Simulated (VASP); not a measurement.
Timings for ZrAg2Ge2: RPBE and r²SCAN

The system is a crystal of composition ZrAg2Ge2. A run at the r²SCAN level (5 atoms, 5×5×5 k mesh) needed 4.3 min in VASP, with 1 MPI rank on an AMD EPYC 7R13 (Zen 3). Every run below took under five minutes.

Cell: 5 atoms, space group I4/mmm, edges of 4.053, 4.053 and 5.830 Å, angles of 69.7°, 69.7° and 90°, 16.68 Å³ per atom. Single points with forces and stress, computed with VASP 6.6.1. Settings: a 5×5×5 k mesh; no spin polarisation. Each one ran with 1 MPI rank on an AMD EPYC 7R13 (Zen 3).

Method  Basis                          Gap (eV)  Pressure (GPa)  Largest force (eV/Å)  Wall time
RPBE    PAW (Ag, Ge_d, Zr_sv), 500 eV  none      23.7            3.835                 61 s
r²SCAN  PAW (Ag, Ge_d, Zr_sv), 550 eV  none      17.8            3.720                 4.3 min

No ratio is drawn from the two times, since the runs differ in settings. The forces show that the atoms are well away from equilibrium. The time of r²SCAN includes a first step with PBE, which took 62 s. A busy host probably lengthened the runs of RPBE and r²SCAN.

Each step of the r²SCAN run was launched with:
    mpirun -np 1 vasp_std > vasp.out

Times are wall-clock times, each measured once on a shared host, where other jobs can slow it. Results belong to these settings; their convergence is not shown here.
